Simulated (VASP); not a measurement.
# The cost of calculations on Cr3SnN

The system is a crystal of composition Cr3SnN. A relaxation of cell and atoms at the r²SCAN level (5 atoms, 6×6×6 k mesh) took 60 min in VASP, with 1 MPI rank on an Intel Xeon.

Starting cell: 5 atoms, space group Pm-3m, edges of 3.937 Å, angles of 90°, 12.20 Å³ per atom. Relaxations of cell and atoms, run with VASP 6.6.1. Further output: populations. Settings: plane waves to 600 eV with PAW (Cr_pv, N, Sn_d); spin-polarised.

| Method | k mesh | Relaxed volume (Å³/atom) | Gap (eV) | Net moment (μB) | Wall time | Hardware |
| --- | --- | --- | --- | --- | --- | --- |
| LDA | 7×7×7 | 11.36 | none | 0.00 | 3.1 min | 1 MPI rank, Intel Xeon Platinum 8488C (Sapphire Rapids) |
| r²SCAN | 6×6×6 | 14.79 | none | 10.95 | 60 min | 1 MPI rank, Intel Xeon |

No ratio is drawn from the two times, since the runs differ in hardware and settings. The time of r²SCAN includes a first step with PBE, which took 98 s.

Each step of the r²SCAN run was launched with `mpirun -np 1 vasp_std > vasp.out`.

Each time is the wall time of a single run on a shared host, where other jobs can slow it. Some runs may not have reached the lowest state. Results belong to these settings; their convergence is not shown here.
